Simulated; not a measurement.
# The cost of calculations on AlSiH5O2

AlSiH5O2 (SMILES O[SiH2][O][AlH2]) has 9 atoms, and is taken here as neutral and with spin multiplicity 3, which need not be its ground state. A run at the r²SCAN-D4/def2-SVP level (89 basis functions) finished in 9.6 s, on 1 thread of an Arm Neoverse N1.

Neighbour distances include: Si–O 1.62 to 1.64 Å, Al–O 1.68 Å, Si–H 1.48 to 1.49 Å, Al–H 1.58 Å. Single point, computed with an electronic-structure code. Settings: cc-pVTZ (198 functions); unrestricted. LDA took 5.5 s on 2 threads of an Arm Neoverse V1. Result: energy −682.08456 hartree.

Another geometry was used too. Neighbour distances include: Si–O 1.62 to 1.65 Å, Al–O 1.66 Å, Si–H 1.45 to 1.46 Å, Al–H 1.53 to 1.54 Å. Single point, computed with an electronic-structure code. Settings: def2-SVP (89 functions); unrestricted; no search from other starts. r²SCAN-D4 took 9.6 s on 1 thread of an Arm Neoverse N1. Result: energy −684.89285 hartree.

The r²SCAN-D4/def2-SVP run was launched with `dft run input.yaml --threads 1 --pin off --max-ram 2610MiB --events-out events.jsonl --progress --plain --runs-dir runs`.

Times are wall-clock times, each measured once on a shared host, where other jobs can slow it. The program was a development build of December 2026, and later builds may differ in speed. Unless noted, its times include a search for a lower state from other starts. Results belong to these settings; their convergence is not shown here.
